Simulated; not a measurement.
# Hg3: results and run times by method

Hg3 has 3 atoms, and is taken here as neutral and with spin multiplicity 3, which need not be its ground state. A run at the RPA@PBE/def2-TZVP level (129 basis functions) needed 27 s, on 4 threads of an Arm Neoverse V2, building on an earlier run. Every run below took under a minute.

Neighbour distances: Hg–Hg 2.69 Å. Single points, run with an electronic-structure code. Settings: def2-TZVP (129 functions); unrestricted; core potential; started from an earlier run. Each one ran with 4 threads of an Arm Neoverse V2.

| Method | Energy (hartree) | Correlation energy (hartree) | Wall time | Notes |
| --- | --- | --- | --- | --- |
| PBE | −460.55071 | – | 7.5 s | no search from other starts |
| revPBE | −460.68835 | – | 4.7 s | no search from other starts |
| B97M-V | −460.41100 | – | 39 s | no search from other starts |
| r²SCAN | −460.64224 | – | 11 s | no search from other starts |
| BHLYP | −460.04822 | – | 7.5 s | no search from other starts |
| CAM-B3LYP | −460.30112 | – | 9.0 s | no search from other starts |
| PBE0 | −460.42818 | – | 47 s |  |
| B2PLYP | −459.85887 | – | 8.0 s | no frozen orbitals; no search from other starts |
| RPA@PBE | −459.15475 | −1.67312 | 27 s | no frozen orbitals; no search from other starts |

No ratio to PBE is drawn for the higher levels, because of different settings or a start from an earlier run.

The RPA@PBE run was launched with `dft run in.yaml --threads 4 --pin off --events-out ev --progress --plain --max-ram 3916MiB`.

Times are wall-clock times, each measured once on a host shared with other jobs, which makes it rough. The times of the program are those of a development build of December 2026. Unless noted, its times include a search for a lower state from other starts. Results belong to these settings; their convergence is not shown here.
